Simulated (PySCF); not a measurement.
# How long does B3LYP take for C9H16?

C9H16 (SMILES C#CCCCCC(C)C) has 25 atoms, and is taken here as neutral and with spin multiplicity 1. A run at the B3LYP/def2-SVP level (206 basis functions) finished in 17 s in PySCF, on 1 thread of an Arm Neoverse V1. Every run below took under a minute.

Neighbour distances: C–C 1.20 to 1.53 Å, C–H 1.05 to 1.10 Å. Single point, computed with PySCF 2.14.0 (with in-house routines). Settings: def2-SVP (206 functions); density fitting. B3LYP took 17 s on 1 thread of an Arm Neoverse V1. Result: energy −352.27711 hartree, HOMO–LUMO gap 8.46 eV, dipole 0.65 D.

The geometry is the same as above. NMR calculation, run with PySCF 2.14.0 (with in-house routines). Settings: 6-31G* (158 functions); density fitting. KT2 took 41 s on 1 thread of an Arm Neoverse V1. Result: mean C shielding 158.9 ppm, mean H shielding 30.81 ppm, HOMO–LUMO gap 6.80 eV.

Each time is the wall time of a single run on a shared host, where other jobs can slow it. The results hold for the settings shown, and need not be converged.
